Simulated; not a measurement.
# The cost of calculations on C4H7N

C4H7N has 12 atoms, and is taken here with a charge of +1 and with spin multiplicity 2. A run at the CCSD(T)/cc-pVDZ level (105 basis functions) finished in 3.1 min, on 1 thread of an Intel Xeon 6975P-C (Granite Rapids). Every run below took under five minutes.

Neighbour distances: C–N 1.15 Å, C–C 1.45 to 1.53 Å, C–H 1.09 Å. Single points, computed with an electronic-structure code. Settings: cc-pVDZ (105 functions); unrestricted. Hardware for each run: 1 thread of an Intel Xeon 6975P-C (Granite Rapids).

| Method | Energy (hartree) | Correlation energy (hartree) | Wall time | Notes |
| --- | --- | --- | --- | --- |
| PBE | −210.69992 | – | 25 s |  |
| SVWN5 | −209.04551 | – | 11 s |  |
| r²SCAN | −210.84848 | – | 51 s |  |
| HF | −209.62253 | – | 15 s |  |
| B3LYP | −210.97217 | – | 34 s |  |
| BHLYP | −210.83302 | – | 23 s |  |
| PBE0 | −210.71331 | – | 33 s |  |
| B2PLYP | −210.72872 | – | 29 s | 5 frozen orbitals |
| MP2 | −210.26955 | −0.64702 | 19 s | 5 frozen orbitals |
| CCSD(T) | −210.36080 | −0.73826 | 3.1 min | 5 frozen orbitals |

No ratio to PBE is drawn for the higher levels, because of different settings or searches for a lower state. MP2 gives 88 % of the correlation energy of CCSD(T).

The CCSD(T) run was launched with `dft run run.yaml --threads 1 --pin off --max-ram 3480MiB --events-out events.jsonl --progress --plain --runs-dir runs`.

Each time is the wall time of a single run on a host shared with other jobs, which makes it rough. The program was a development build of December 2026, and later builds may differ in speed. Unless noted, its times include a search for a lower state from other starts. Results belong to these settings; their convergence is not shown here.
